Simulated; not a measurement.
# Sr8Zr8NO23: results and run times by method

The system is a supercell of composition Sr8Zr8NO23 with a charge of −1 per cell. A run at the HSE06 level (40 atoms, 1×1×1 shifted k mesh) needed 6.6 s, on one NVIDIA GB200 GPU and 8 threads of an Arm Neoverse V2. Every run below took under ten seconds.

Cell: 40 atoms, edges of 8.260 Å, angles of 90°, 14.09 Å³ per atom. Single point with forces, populations and analysis of states, run with an electronic-structure code. Settings: plane waves to 420 eV with PAW; a 1×1×1 shifted k mesh; no spin polarisation; symmetry off. HSE06 took 6.6 s on one NVIDIA GB200 GPU and 8 threads of an Arm Neoverse V2. Result: gap 4.64 eV, largest force 0.127 eV/Å.

Starting cell: 40 atoms, edges of 8.260 Å, angles of 90°, 14.09 Å³ per atom. Its atoms' positions may differ from those above. Relaxation of the atoms, computed with an electronic-structure code. Further output: populations. Settings: plane waves to 420 eV with PAW; a 1×1×1 shifted k mesh; no spin polarisation; symmetry off. PBEsol took 5.9 s on one NVIDIA GB200 GPU and 8 threads of an Arm Neoverse V2. Result: gap 3.27 eV.

The HSE06 run was launched with `dft run in.yaml --threads 8 --pin off --max-ram 118750MiB --runs-dir r --events-out ev --progress --plain --backend cuda --devices 0, --max-vram 170GiB`.

Times are wall-clock times, each measured once on a host shared with other jobs, which makes it rough. Other jobs may have used the GPU too. The times of the program are those of a development build of December 2026. Gaps lie between the cell's highest filled and lowest empty level on the k mesh. The 1×1×1 mesh is coarse, and a denser one would cost more. Results belong to these settings; their convergence is not shown here.
